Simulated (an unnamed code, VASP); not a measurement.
# How long does r²SCAN take for Na2CH2O4?

The system is a periodic cell of composition Na2CH2O4. A run at the r²SCAN level (36 atoms, 2×4×4 k mesh) needed 3.7 min in the unnamed code, on 1 thread of an Arm Neoverse V1.

Cell: 36 atoms, space group Pca2_1, edges of 10.777, 5.282 and 6.489 Å, angles of 90°, 10.26 Å³ per atom. Single points with forces, stress, populations and field gradients, computed with the unnamed code. Settings: a 2×4×4 k mesh; no spin polarisation. Each one ran with 1 thread of an Arm Neoverse V1.

| Method | Basis | Gap (eV) | Pressure (GPa) | Largest force (eV/Å) | Wall time |
| --- | --- | --- | --- | --- | --- |
| PBE | PAW, 420 eV | 4.17 | 0.3 | 0.296 | 2.1 min |
| r²SCAN | PAW, 500 eV | 4.79 | −3.5 | 0.750 | 3.7 min |

No ratio is drawn from the two times, since the runs differ in settings.

The cell is the same as above. Single point with forces, stress and field gradients, run with VASP 6.6.1. Settings: plane waves to 580 eV with PAW (C, H, Na_pv, O); a 2×4×4 k mesh; no spin polarisation. r²SCAN result: gap 4.81 eV, pressure −3.2 GPa, largest force 0.517 eV/Å.

The forces show that the atoms are well away from equilibrium.

The r²SCAN (unnamed code) run was launched with `dft run input.yaml --threads 1 --pin off --max-ram 2560MiB --backend cpu --events-out ev --progress --plain --runs-dir out`.

Each time is the wall time of a single run on a host shared with other jobs, which makes it rough. The unnamed code was a development build of December 2026, and later builds may differ in speed. Gaps are read on the k mesh, which can miss the band edges. Results belong to these settings; their convergence is not shown here.
